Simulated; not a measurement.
# The cost of calculations on Ga2F

Ga2F has 3 atoms, and is taken here with a charge of +1 and with spin multiplicity 1. A run at the CCSDT(Q)/cc-pVDZ level (68 basis functions) took 9.0 s, on 1 thread of an Arm Neoverse V2. Every run below took under a minute.

Neighbour distances: Ga–Ga 2.87 Å, Ga–F 2.02 Å. Single points, computed with an electronic-structure code. Hardware for each run: 1 thread of an Arm Neoverse V2.

| Method | Basis | Energy (hartree) | Correlation energy (hartree) | HOMO–LUMO gap (eV) | Wall time | Notes |
| --- | --- | --- | --- | --- | --- | --- |
| LDA | cc-pVDZ (68 functions) | −3942.61897 | – | – | 0.69 s |  |
| PBE | cc-pVDZ (68 functions) | −3948.64107 | – | 3.63 | 1.1 s |  |
| r²SCAN | cc-pVDZ (68 functions) | −3949.23366 | – | – | 3.4 s | also forces |
| HF | 6-31G* (85 functions) | −3945.21981 | – | 10.02 | 1.1 s |  |
| B3LYP | cc-pVDZ (68 functions) | −3949.41820 | – | – | 2.0 s |  |
| r²SCAN0 | cc-pVDZ (68 functions) | −3949.16706 | – | – | 3.7 s |  |
| ωB97M-V | cc-pVDZ (68 functions) | −3949.09269 | – | 9.28 | 10 s | also forces |
| B2PLYP | cc-pVDZ (68 functions) | −3948.41923 | – | – | 3.4 s | 29 frozen orbitals |
| MP2 | def2-mTZVP (91 functions) | −3946.10020 | −0.28567 | – | 3.0 s | 29 frozen orbitals |
| RPA@PBE | cc-pVDZ (68 functions) | −3946.11425 | −0.44305 | – | 2.2 s | 29 frozen orbitals |
| SC-NEVPT2(6,5) | cc-pVDZ (68 functions) | −3945.99002 | – | – | 9.0 s | frozen core |
| CCSD(T) | cc-pVDZ (68 functions) | −3946.01919 | −0.29872 | – | 3.5 s | 29 frozen orbitals; also forces |
| BCCD(T) | cc-pVDZ (68 functions) | −3946.01948 | −0.29901 | – | 1.9 s | 29 frozen orbitals |
| CCSDT(Q) | cc-pVDZ (68 functions) | −3946.02047 | −0.29999 | – | 9.0 s | 29 frozen orbitals |

At the same numerical settings on the same kind of machine, RPA@PBE/cc-pVDZ took about 2.0 times as long as PBE/cc-pVDZ, BCCD(T)/cc-pVDZ about 1.7 times and CCSDT(Q)/cc-pVDZ about 8.4 times. No ratio to PBE/cc-pVDZ is drawn for some of the others, since the runs differ in settings. CCSDT(Q)/cc-pVDZ lies 1.28 millihartree below CCSD(T)/cc-pVDZ.

The CCSDT(Q)/cc-pVDZ run was launched with `dft run in.yaml --threads 1 --pin off --events-out ev --progress --plain --max-ram 2393MiB`.

Each time is the wall time of a single run on a shared host, where other jobs can slow it. The program was a development build of December 2026, and later builds may differ in speed. Unless noted, its times include a search for a lower state from other starts. Results belong to these settings; their convergence is not shown here.
